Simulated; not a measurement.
# Timings for MgBeH2: PBE, CCSD(T) and more

MgBeH2 has 4 atoms, and is taken here with a charge of +1 and with spin multiplicity 4, which need not be its ground state. A run at the CCSD(T)/def2-QZVPP level (159 basis functions) took 46 s, on 4 threads of an Arm Neoverse V2. Every run below took under a minute.

Neighbour distances: Mg–Be 2.57 Å, Mg–H 1.71 to 2.01 Å, Be–H 1.42 Å. Single points, run with an electronic-structure code.

| Method | Basis | Energy (hartree) | Correlation energy (hartree) | Wall time | Hardware | Notes |
| --- | --- | --- | --- | --- | --- | --- |
| PBE | 6-31G (26 functions) | −215.33723 | – | 1.3 s | 1 thread, Arm Neoverse V2 | unrestricted |
| r²SCAN | 6-31G (26 functions) | −215.46458 | – | 3.0 s | 1 thread, Arm Neoverse V2 | unrestricted |
| HF | 6-31G (26 functions) | −214.94667 | – | 0.18 s | 1 thread, Arm Neoverse V2 | unrestricted |
| B3LYP | 6-31G (26 functions) | −215.52439 | – | 1.3 s | 1 thread, Arm Neoverse V2 | unrestricted |
| PBE0 | 6-31G (26 functions) | −215.36418 | – | 0.75 s | 1 thread, Arm Neoverse V2 | unrestricted |
| ωB97M-V | 6-31G (26 functions) | −215.45095 | – | 6.5 s | 1 thread, Arm Neoverse V2 | unrestricted |
| B2PLYP | 6-31G (26 functions) | −215.34968 | – | 1.0 s | 1 thread, Arm Neoverse V2 | 6 frozen orbitals; unrestricted |
| RPA@PBE | 6-31G (26 functions) | −215.02258 | −0.09188 | 2.1 s | 1 thread, Arm Neoverse V2 | 6 frozen orbitals; unrestricted |
| MRCISD+Q(5,4) | 6-31G (26 functions) | −214.98150 | – | 0.48 s | 1 thread, Arm Neoverse V2 | frozen core; restricted open-shell |
| CCSD(T) | 6-31G (26 functions) | −214.97839 | −0.03172 | 0.51 s | 1 thread, Arm Neoverse V2 | 6 frozen orbitals; unrestricted |
| CCSD(T) | def2-QZVPP (159 functions) | −215.05164 | −0.05794 | 46 s | 4 threads, Arm Neoverse V2 | 6 frozen orbitals; unrestricted |
| CCSDT(Q) | 6-31G (26 functions) | −214.97883 | −0.03216 | 1.4 s | 1 thread, Arm Neoverse V2 | 6 frozen orbitals; unrestricted |
| CCSDTQ | 6-31G (26 functions) | −214.97883 | −0.03216 | 5.5 s | 1 thread, Arm Neoverse V2 | 6 frozen orbitals; unrestricted |
| full CI | 6-31G (26 functions) | −214.97881 | – | 1.3 s | 1 thread, Arm Neoverse V2 | 6 frozen orbitals; restricted open-shell |

No ratio to PBE/6-31G is drawn for the higher levels, because of different hardware or settings or searches for a lower state. CCSDTQ/6-31G lies 0.44 millihartree below CCSD(T)/6-31G.

The CCSD(T)/def2-QZVPP run was launched with `dft run in.yaml --threads 4 --pin off --events-out ev --progress --plain --max-ram 9574MiB`.

Each time is the wall time of a single run on a host shared with other jobs, which makes it rough. The times of the program are those of a development build of December 2026. Unless noted, its times include a search for a lower state from other starts. The results hold for the settings shown, and need not be converged.
